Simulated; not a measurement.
# How long does CCSD(T) take for CH5AlBrGa?

CH5AlBrGa has 9 atoms, and is taken here with a charge of +1 and with spin multiplicity 2. A run at the CCSD(T)/def2-TZVPP level (239 basis functions) finished in 11 s, on one NVIDIA H100 GPU and 2 threads of an AMD EPYC 7R13 (Zen 3).

Neighbour distances include: Al–Br 2.29 Å, Ga–Al 2.51 Å, Al–C 1.95 Å, Ga–H 1.58 Å. Single points, computed with an electronic-structure code. Settings: unrestricted.

| Method | Basis | Energy (hartree) | Correlation energy (hartree) | Wall time | Hardware | Notes |
| --- | --- | --- | --- | --- | --- | --- |
| PBE-D4 | def2-TZVPP (239 functions) | −4781.45193 | – | 12 s | 2 threads, AMD EPYC 7R13 (Zen 3) |  |
| r²SCAN-D4 | def2-TZVPP (239 functions) | −4782.24309 | – | 21 s | 2 threads, AMD EPYC 7R13 (Zen 3) |  |
| B3LYP-D4 | def2-TZVPP (239 functions) | −4782.43497 | – | 13 s | 2 threads, AMD EPYC 7R13 (Zen 3) |  |
| PBE0-D4 | def2-TZVPP (239 functions) | −4781.60469 | – | 13 s | 2 threads, AMD EPYC 7R13 (Zen 3) |  |
| ωB97M-V | def2-TZVPP (239 functions) | −4782.01135 | – | 35 s | 2 threads, AMD EPYC 7R13 (Zen 3) |  |
| B2PLYP | def2-TZVPP (239 functions) | −4781.40559 | – | 20 s | 2 threads, AMD EPYC 7R13 (Zen 3) | 24 frozen orbitals |
| MP2 | def2-QZVPP (455 functions) | −4779.55498 | −1.30987 | 11 s | 1 × NVIDIA H100 + 2 threads, AMD EPYC 7R13 (Zen 3) | 24 frozen orbitals |
| CCSD(T) | def2-TZVPP (239 functions) | −4778.93966 | −0.79387 | 11 s | 1 × NVIDIA H100 + 2 threads, AMD EPYC 7R13 (Zen 3) | 24 frozen orbitals |

No ratio to PBE-D4/def2-TZVPP is drawn for the higher levels, because of different hardware or settings or searches for a lower state.

The CCSD(T)/def2-TZVPP run was launched with `dft run in.yaml --threads 2 --pin off --events-out ev --progress --plain --max-ram 22528MiB --backend cuda --devices 0, --max-vram 18GiB`.

Times are wall-clock times, each measured once on a host shared with other jobs, which makes it rough. Other jobs may have used the GPU too. The times of the program are those of a development build of December 2026. Unless noted, its times include a search for a lower state from other starts. The results hold for the settings shown, and need not be converged.
